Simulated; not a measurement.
# What PBE and HSE06 cost for GaAl15O23

The system is a supercell of composition GaAl15O23. A run at the HSE06 level (39 atoms, 1×1×1 shifted k mesh) took 9.2 s, on 8 threads of an Intel Xeon 6975P-C (Granite Rapids). Every run below took under ten seconds.

Cell: 39 atoms, edges of 5.181, 10.361 and 10.361 Å, angles of 55.3°, 8.98 Å³ per atom. Single points with forces, run with an electronic-structure code. Settings: no spin polarisation. Hardware for each run: 8 threads of an Intel Xeon 6975P-C (Granite Rapids).

| Method | Basis | k mesh | Gap (eV) | Largest force (eV/Å) | Wall time |
| --- | --- | --- | --- | --- | --- |
| LDA | PAW (an earlier set), 420 eV | 1×1×1 shifted | 4.46 | 0.345 | 0.99 s |
| PBE | PAW (an earlier set), 420 eV | 2×2×2 shifted | 4.46 | 0.060 | 2.3 s |
| r²SCAN | PAW (an earlier set), 500 eV | 1×1×1 shifted | 5.11 | 0.321 | 1.8 s |
| HSE06 | PAW (an earlier set), 420 eV | 1×1×1 shifted | 5.87 | 0.431 | 9.2 s |

No ratio to PBE is drawn for r²SCAN or HSE06, since the runs differ in settings. The gap is 1.41 eV wider with HSE06 than with LDA. At one k point in this cell, the results of HSE06 may be off.

The HSE06 run was launched with `dft run input.yaml --threads 8 --pin off --max-ram 18841MiB --backend cpu --events-out ev --progress --plain --runs-dir out`.

Times are wall-clock times, each measured once on a host shared with other jobs, which makes it rough. The times of the program are those of a development build of December 2026. Gaps lie between the cell's highest filled and lowest empty level on the k mesh. The 1×1×1 and 2×2×2 meshes are coarse, and a denser one would cost more. The results hold for the settings shown, and need not be converged.
